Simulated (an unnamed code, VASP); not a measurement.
DyAs at 2 levels of theory: results, times and hardware

The system is a crystal of composition DyAs. A run at the r²SCAN level (4 atoms, 5×6×5 k mesh) needed 42 min in VASP, with 1 MPI rank on an AMD EPYC (Zen 5).

Starting cell: 2 atoms, space group P4/mmm, edges of 3.077, 3.077 and 5.446 Å, angles of 90°, 25.78 Å³ per atom. Relaxation of cell and atoms, run with the unnamed code. Settings: plane waves to 630 eV with PAW (another set); a 6×6×4 k mesh; no spin polarisation; PBE. Result: relaxed volume 39.42 Å³/atom, no gap.

Another cell: 4 atoms, space group P4/mmm, edges of 4.532, 3.463 and 4.532 Å, angles of 90°, 80.3° and 90°, 17.53 Å³ per atom. Single point with forces, stress and populations, computed with VASP 6.6.1. Settings: plane waves to 800 eV with PAW (As, Dy); a 5×6×5 k mesh; spin-polarised. r²SCAN took 42 min with 1 MPI rank on an AMD EPYC (Zen 5). Result: no gap, pressure 30.6 GPa.

The time of r²SCAN includes a first step with PBE, which took 14 min.

Each step of the r²SCAN run was launched with:
    mpirun -np 1 vasp_std > vasp.out

Times are wall-clock times, each measured once on a host shared with other jobs, which makes it rough. The unnamed code was a development build of December 2026. Some runs may not have reached the lowest state. Results belong to these settings; their convergence is not shown here.
